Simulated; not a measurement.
# How long does r²SCAN take for CH4BIn?

CH4BIn (SMILES C[B][InH+]) has 7 atoms, and is taken here with a charge of +1 and with spin multiplicity 2. A run at the r²SCAN-D4/def2-SVP level (74 basis functions) finished in 7.2 s, on 1 thread of an Arm Neoverse N1. Every run below took under ten seconds.

Neighbour distances: In–B 2.63 Å, B–C 1.48 Å, In–H 2.00 Å, C–H 1.09 to 1.10 Å. Single points, computed with an electronic-structure code. Settings: unrestricted. Hardware for each run: 1 thread of an Arm Neoverse N1.
- r²SCAN-D4 (def2-SVP, 74 functions; no search from other starts; core potential): 7.2 s; energy −255.09314 hartree
- HF (STO-3G, 41 functions): 2.6 s; energy −5746.68744 hartree

No ratio is drawn from the two times, since the runs differ in settings.

The r²SCAN-D4/def2-SVP run was launched with `dft run input.yaml --threads 1 --pin off --max-ram 2610MiB --events-out events.jsonl --progress --plain --runs-dir runs`.

Each time is the wall time of a single run on a shared host, where other jobs can slow it. The times of the program are those of a development build of December 2026. Unless noted, its times include a search for a lower state from other starts. Results belong to these settings; their convergence is not shown here.
